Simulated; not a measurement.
# The cost of calculations on InSnSiH2F

InSnSiH2F has 6 atoms, and is taken here as neutral and with spin multiplicity 1. A run at the r²SCAN-D4/def2-SVP level (94 basis functions) needed 4.2 s, on 1 thread of an Intel Xeon Platinum 8259CL (Cascade Lake).

Neighbour distances: Sn–Si 2.62 Å, In–Si 2.92 Å, Si–F 1.85 Å, Sn–H 1.85 Å. No bond of normal length joins InSnSiHF and H, which come within 2.26 Å. Single points, run with an electronic-structure code. Each one ran with 1 thread of an Intel Xeon Platinum 8259CL (Cascade Lake).

| Method | Basis | Energy (hartree) | HOMO–LUMO gap (eV) | Wall time | Notes |
| --- | --- | --- | --- | --- | --- |
| r²SCAN-D4 | def2-SVP (94 functions) | −794.85735 | 0.64 | 4.2 s | no search from other starts; core potential |
| HF | STO-3G (70 functions) | −12030.77956 | – | 4.5 s |  |

No ratio is drawn from the two times, since the runs differ in settings.

The r²SCAN-D4/def2-SVP run was launched with `dft run input.yaml --threads 1 --pin off --max-ram 2610MiB --events-out events.jsonl --progress --plain --runs-dir runs`.

Times are wall-clock times, each measured once on a host shared with other jobs, which makes it rough. The program was a development build of December 2026, and later builds may differ in speed. Unless noted, its times include a search for a lower state from other starts. Results belong to these settings; their convergence is not shown here.
